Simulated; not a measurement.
# How long does PBE0 take for C2H4CuNO?

C2H4CuNO has 9 atoms, and is taken here with a charge of −1 and with spin multiplicity 2. A run at the PBE0-D4/def2-TZVPD level (235 basis functions) took 8.0 s, on 4 threads of an Intel Xeon 6975P-C (Granite Rapids), building on an earlier run.

Neighbour distances include: Cu–O 1.76 Å, Cu–N 1.79 Å, C–N 1.17 Å, C–C 1.45 Å. Single points, run with an electronic-structure code. Settings: def2-TZVPD (235 functions); unrestricted; no search from other starts; started from an earlier run. Each one ran with 4 threads of an Intel Xeon 6975P-C (Granite Rapids).

| Method | Energy (hartree) | Wall time |
| --- | --- | --- |
| PBE-D4 | −1848.75030 | 6.5 s |
| r²SCAN-D4 | −1849.09855 | 12 s |
| PBE0-D4 | −1848.73381 | 8.0 s |

No ratio to PBE-D4 is drawn for r²SCAN-D4 or PBE0-D4, because of a start from an earlier run. The highest filled level lies above zero in at least one run, where the extra charge is then held only by the finite basis.

The PBE0-D4 run was launched with `dft run in.yaml --threads 4 --pin off --events-out ev --progress --plain --max-ram 3916MiB`.

Times are wall-clock times, each measured once on a host shared with other jobs, which makes it rough. The times of the program are those of a development build of December 2026. Results belong to these settings; their convergence is not shown here.
